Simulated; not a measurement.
# What PBE and r²SCAN cost for Ti6O

The system is a crystal of composition Ti6O. A relaxation of the atoms at the r²SCAN level (14 atoms, 12×12×4 k mesh) took 3.4 min, on 4 threads of an Intel Xeon Platinum 8488C (Sapphire Rapids). Every run below took under five minutes.

Starting cell: 14 atoms, space group P-31c, edges of 5.140, 5.140 and 9.480 Å, angles of 90°, 90° and 120°, 15.49 Å³ per atom. Relaxations of the atoms, run with an electronic-structure code. Settings: no spin polarisation.
- PBE (plane waves to 420 eV with PAW; 8×8×4 mesh; also populations and field gradients): 37 s on 1 thread of an AMD EPYC 9R45 (Zen 5); no gap
- PBEsol (plane waves to 420 eV with PAW; 12×12×4 mesh; also fields on a grid): 4.8 min on 4 threads of an AMD EPYC (Zen 3); no gap
- r²SCAN (plane waves to 500 eV with PAW; 12×12×4 mesh): 3.4 min on 4 threads of an Intel Xeon Platinum 8488C (Sapphire Rapids); no gap

No ratio to PBE is drawn for r²SCAN, since the runs differ in hardware and settings.

The r²SCAN run was launched with `dft run input.yaml --threads 4 --pin off --max-ram 10240MiB --backend cpu --events-out ev --progress --plain --runs-dir out`.

Times are wall-clock times, each measured once on a host shared with other jobs, which makes it rough. The times of the program are those of a development build of December 2026. The results hold for the settings shown, and need not be converged.
